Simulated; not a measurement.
# Timings for Hg3Se3: PBE, PBE0 and more

Hg3Se3 has 6 atoms, and is taken here as neutral and with spin multiplicity 3, which need not be its ground state. A run at the PBE0-D4/def2-TZVP level (273 basis functions) took 75 s, on 4 threads of an Arm Neoverse V1. Every run below took under five minutes.

Neighbour distances: Hg–Se 2.54 Å. Single points, computed with an electronic-structure code. Settings: def2-TZVP (273 functions); unrestricted; no search from other starts; core potential. Each run used 4 threads of an Arm Neoverse V1.

| Method | Energy (hartree) | Wall time | Notes |
| --- | --- | --- | --- |
| PBE-D4 | −7664.28517 | 18 s | started from an earlier run |
| r²SCAN-D4 | −7665.40834 | 89 s | started from an earlier run |
| PBE0-D4 | −7664.37197 | 75 s |  |

No ratio to PBE-D4 is drawn for r²SCAN-D4 or PBE0-D4, because of different settings or a start from an earlier run.

The PBE0-D4 run was launched with `dft run in.yaml --threads 4 --pin off --events-out ev --progress --plain --max-ram 4787MiB`.

Times are wall-clock times, each measured once on a host shared with other jobs, which makes it rough. The times of the program are those of a development build of December 2026. Results belong to these settings; their convergence is not shown here.
